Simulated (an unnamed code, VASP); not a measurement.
# Ru14Ir at 2 levels of theory: results, times and hardware

The system is a slab of composition Ru14Ir. A relaxation of the atoms at the r²SCAN level (15 atoms, 6×6×1 k mesh) needed 66 s in the unnamed code, on 4 threads of an Intel Xeon Platinum 8375C (Ice Lake).

Starting cell: 15 atoms, edges of 4.682, 4.682 and 20.541 Å, angles of 90°, 90° and 120°. Relaxation of the atoms, run with the unnamed code. Settings: plane waves to 500 eV with PAW (an earlier set); a 6×6×1 k mesh; no spin polarisation. r²SCAN took 66 s on 4 threads of an Intel Xeon Platinum 8375C (Ice Lake). Result: no gap.

Another structure of this composition, at the start: 15 atoms, edges of 4.711, 4.711 and 20.594 Å, angles of 90°, 90° and 120°. Relaxation of the atoms, run with VASP 6.6.1. Settings: plane waves to 450 eV with PAW (Ir, Ru_pv); a 6×6×1 k mesh; no spin polarisation; PBE. Result: no gap.

The r²SCAN run was launched with `dft run input.yaml --threads 4 --pin off --max-ram 12288MiB --backend cpu --events-out ev --progress --plain --runs-dir out`.

Each time is the wall time of a single run on a shared host, where other jobs can slow it. The unnamed code was a development build of December 2026, and later builds may differ in speed. The results hold for the settings shown, and need not be converged.
